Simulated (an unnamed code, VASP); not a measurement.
# Zn16Se3S13: results and run times by method

The system is a periodic cell of composition Zn16Se3S13. A run at the HSE06 level (64 atoms, 1×1×1 k mesh) finished in 29 s in the unnamed code, on one NVIDIA GB300 GPU and 8 threads of an Arm Neoverse V2.

Cell: 64 atoms, space group P1, edges of 10.816 Å, angles of 90°, 19.77 Å³ per atom. Single point with forces, populations and analysis of states, computed with the unnamed code. Settings: plane waves to 420 eV with PAW; a 1×1×1 k mesh; no spin polarisation. HSE06 took 29 s on one NVIDIA GB300 GPU and 8 threads of an Arm Neoverse V2. Result: gap 3.19 eV, largest force 0.067 eV/Å.

The cell is the same as above. Single point with forces and stress, computed with VASP 6.6.1. Settings: plane waves to 500 eV with PAW (S, Se, Zn); a 1×1×1 shifted k mesh; no spin polarisation; symmetry off; PBEsol. Result: gap 2.84 eV, pressure 0.2 GPa, largest force 0.015 eV/Å.

The HSE06 run was launched with `dft run in.yaml --threads 8 --pin off --max-ram 118750MiB --runs-dir r --events-out ev --progress --plain --backend cuda --devices 0,`.

Each time is the wall time of a single run on a host shared with other jobs, which makes it rough. Other jobs may have used the GPU too. The times of the unnamed code are those of a development build of December 2026. Gaps are read on the k mesh, which can miss the band edges. The results hold for the settings shown, and need not be converged.
